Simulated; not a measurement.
# The cost of calculations on Zr2O4

Zr2O4 has 6 atoms, and is taken here with a charge of +1 and with spin multiplicity 2. A run at the CCSD(T)/def2-SVP level (118 basis functions) needed 2.1 min, on 4 threads of an Arm Neoverse V1, building on an earlier run. Every run below took under five minutes.

Neighbour distances: Zr–Zr 3.00 Å, Zr–O 1.87 to 2.07 Å, O–O 1.48 Å. Single points, run with an electronic-structure code. Settings: unrestricted; no search from other starts. Hardware for each run: 4 threads of an Arm Neoverse V1.

| Method | Basis | Energy (hartree) | Correlation energy (hartree) | Wall time | Notes |
| --- | --- | --- | --- | --- | --- |
| BLYP-D4 | def2-TZVP (204 functions) | −394.99967 | – | 6.0 s | core potential; started from an earlier run |
| PBE-D4 | def2-TZVP (204 functions) | −394.79832 | – | 6.0 s | core potential; started from an earlier run; also forces |
| r²SCAN-D4 | def2-TZVP (204 functions) | −394.96402 | – | 12 s | core potential; started from an earlier run |
| HF | STO-3G (74 functions) | −7302.01843 | – | 1.6 s |  |
| HSE06-D4 | def2-TZVP (204 functions) | −394.68829 | – | 7.5 s | core potential; started from an earlier run |
| PBE0-D4 | def2-TZVP (204 functions) | −394.70218 | – | 8.0 s | core potential; started from an earlier run |
| ωB97M-V | def2-TZVP (204 functions) | −394.79698 | – | 24 s | core potential; started from an earlier run |
| MP2 | def2-TZVP (204 functions) | −394.08380 | −1.54102 | 6.0 s | 4 frozen orbitals; core potential; started from an earlier run |
| CCSD(T) | def2-SVP (118 functions) | −393.39883 | −1.25694 | 2.1 min | 4 frozen orbitals; core potential; started from an earlier run |

No ratio to PBE-D4/def2-TZVP is drawn for the higher levels, since the runs differ in settings.

The CCSD(T)/def2-SVP run was launched with `dft run in.yaml --threads 4 --pin off --events-out ev --progress --plain --max-ram 4787MiB`.

Times are wall-clock times, each measured once on a host shared with other jobs, which makes it rough. The times of the program are those of a development build of December 2026. The results hold for the settings shown, and need not be converged.
